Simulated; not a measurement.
# The cost of calculations on C2H4Al2F

C2H4Al2F has 9 atoms, and is taken here as neutral and with spin multiplicity 2. A run at the CCSD(T)/def2-SVP level (98 basis functions) needed 20 s, on 2 threads of an Arm Neoverse V1.

Neighbour distances include: Al–Al 2.80 Å, Al–F 1.80 to 1.99 Å, Al–C 1.99 to 2.02 Å, C–C 1.50 Å. Single points, run with an electronic-structure code. Settings: unrestricted. Each run used 2 threads of an Arm Neoverse V1.
- MP2 (def2-TZVPP, 233 functions; 13 frozen orbitals): 18 s; energy −662.14184 hartree, correlation energy −0.70770 hartree
- CCSD(T) (def2-SVP, 98 functions; 13 frozen orbitals): 20 s; energy −661.68097 hartree, correlation energy −0.62733 hartree

No cost ratio is given, since the runs differ in settings. ⟨S²⟩ of the unrestricted determinant reaches 1.04, against 0.75 for a pure spin state.

The CCSD(T)/def2-SVP run was launched with `dft run input.yaml --threads 2 --pin off --max-ram 4350MiB --events-out events.jsonl --progress --plain --runs-dir runs`.

Times are wall-clock times, each measured once on a host shared with other jobs, which makes it rough. The times of the program are those of a development build of December 2026. Unless noted, its times include a search for a lower state from other starts. The results hold for the settings shown, and need not be converged.
